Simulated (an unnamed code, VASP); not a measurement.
# Timings for GaAl: PBEsol and r²SCAN

The system is a crystal of composition GaAl. A run at the r²SCAN level (2 atoms, 12×12×12 k mesh) finished in 93 s in VASP, with 1 MPI rank on an AMD EPYC 7R13 (Zen 3).

Cell: 2 atoms, space group Pm-3m, edges of 3.236 Å, angles of 90°, 16.94 Å³ per atom. Single points with fields on a grid, run with VASP 6.6.1. Settings: no spin polarisation. Each one ran with 1 MPI rank on an AMD EPYC 7R13 (Zen 3).

| Method | Basis | k mesh | Gap (eV) | Pressure (GPa) | Wall time |
| --- | --- | --- | --- | --- | --- |
| PBEsol | PAW (Al, Ga_d), 500 eV | 6×6×6 | none | 0.3 | 6.3 s |
| r²SCAN | PAW (Al, Ga_d), 520 eV | 12×12×12 | none | −0.1 | 93 s |

No ratio is drawn from the two times, since the runs differ in settings. The time of r²SCAN includes a first step with PBE, which took 14 s. A busy host probably lengthened the run of PBEsol.

Starting cell: 2 atoms, space group Pm-3m, edges of 2.988 Å, angles of 90°, 13.34 Å³ per atom. Relaxation of cell and atoms, computed with the unnamed code. Further output: fields on a grid. Settings: plane waves to 500 eV with PAW; a 12×12×12 k mesh; no spin polarisation. r²SCAN result: relaxed volume 16.95 Å³/atom, no gap.

Each step of the r²SCAN (VASP) run was launched with `mpirun -np 1 vasp_std > vasp.out`.

Times are wall-clock times, each measured once on a shared host, where other jobs can slow it. The results hold for the settings shown, and need not be converged.
